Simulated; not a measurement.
# How long does CCSD(T) take for C3H9Ga?

C3H9Ga has 13 atoms, and is taken here as neutral and with spin multiplicity 1. A run at the CCSD(T)/def2-TZVP level (195 basis functions) took 58 s, on 4 threads of an Arm Neoverse V2, building on an earlier run. Every run below took under a minute.

Neighbour distances: Ga–C 1.98 Å, C–C 1.52 to 1.53 Å, Ga–H 1.58 Å, C–H 1.10 to 1.11 Å. Single points, run with an electronic-structure code. Settings: def2-TZVP (195 functions); no search from other starts; started from an earlier run.

| Method | Energy (hartree) | Correlation energy (hartree) | HOMO–LUMO gap (eV) | Dipole (D) | Wall time | Hardware | Notes |
| --- | --- | --- | --- | --- | --- | --- | --- |
| PBE-D4 | −2044.14352 | – | 4.09 | 0.88 | 1.9 s | 4 threads, Arm Neoverse V2 | also forces |
| revPBE-D4 | −2044.45628 | – | 4.17 | – | 1.6 s | 4 threads, Arm Neoverse V2 |  |
| B97M-V | −2044.24302 | – | 4.46 | – | 7.5 s | 4 threads, Arm Neoverse V2 |  |
| r²SCAN-D4 | −2044.51908 | – | 4.62 | – | 3.2 s | 4 threads, Arm Neoverse V2 |  |
| HF | −2042.11031 | – | 11.68 | – | 1.1 s | 4 threads, Arm Neoverse V2 |  |
| B3LYP-D4 | −2044.68383 | – | 5.60 | – | 2.1 s | 4 threads, Arm Neoverse V2 |  |
| LC-ωPBE | −2044.29061 | – | 10.86 | – | 1.9 s | 4 threads, Arm Neoverse V2 |  |
| PBE0-D4 | −2044.20945 | – | 6.09 | – | 2.4 s | 4 threads, Arm Neoverse V2 |  |
| PBE-QIDH | −2043.84191 | – | – | – | 3.3 s | 4 threads, Arm Neoverse V2 | 12 frozen orbitals |
| MP2 | −2042.85407 | −0.74374 | – | – | 3.0 s | 2 threads, Intel Xeon Platinum 8488C (Sapphire Rapids) | 12 frozen orbitals |
| RPA@PBE | −2043.29745 | −1.24394 | – | – | 3.4 s | 4 threads, Arm Neoverse V2 | 12 frozen orbitals |
| CCSD(T) | −2042.92964 | −0.81930 | – | – | 58 s | 4 threads, Arm Neoverse V2 | 12 frozen orbitals |

No ratio to PBE-D4 is drawn for the higher levels, since the runs differ in hardware or settings. MP2 gives 91 % of the correlation energy of CCSD(T).

The CCSD(T) run was launched with `dft run in.yaml --threads 4 --pin off --events-out ev --progress --plain --max-ram 3916MiB`.

Each time is the wall time of a single run on a host shared with other jobs, which makes it rough. The program was a development build of December 2026, and later builds may differ in speed. Results belong to these settings; their convergence is not shown here.
